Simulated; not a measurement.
# C4H5ClN2Si at 3 levels of theory: results, times and hardware

C4H5ClN2Si (SMILES C=N[SiH](Cl)C=CC#N) has 13 atoms, and is taken here as neutral and with spin multiplicity 1. A run at the CCSD(T)/def2-SVP level (145 basis functions) needed 31 s, on 4 threads of an Arm Neoverse V1. Every run below took under a minute.

Neighbour distances include: Si–Cl 2.08 Å, Si–N 1.76 Å, Si–C 1.87 Å, C–N 1.18 to 1.27 Å. Single points, run with an electronic-structure code. Hardware for each run: 4 threads of an Arm Neoverse V1.

| Method | Basis | Energy (hartree) | Correlation energy (hartree) | Wall time | Notes |
| --- | --- | --- | --- | --- | --- |
| MP2 | def2-TZVPP (340 functions) | −1013.17486 | −1.31143 | 13 s | 16 frozen orbitals |
| CCSD(T) | def2-SVP (145 functions) | −1012.45068 | −1.15300 | 31 s | 16 frozen orbitals |

No cost ratio is given, since the runs differ in settings.

Another geometry was used too. Neighbour distances include: Si–Cl 2.02 Å, Si–N 1.72 Å, Si–C 1.88 Å, C–N 1.15 to 1.25 Å. Single point, computed with an electronic-structure code. Settings: def2-SVP (145 functions); no search from other starts. r²SCAN-D4 took 2.1 s on 4 threads of an Arm Neoverse V1. Result: energy −1013.99104 hartree.

The CCSD(T)/def2-SVP run was launched with `dft run input.yaml --threads 4 --pin off --max-ram 7830MiB --events-out events.jsonl --progress --plain --runs-dir runs`.

Each time is the wall time of a single run on a host shared with other jobs, which makes it rough. The times of the program are those of a development build of December 2026. Unless noted, its times include a search for a lower state from other starts. The results hold for the settings shown, and need not be converged.
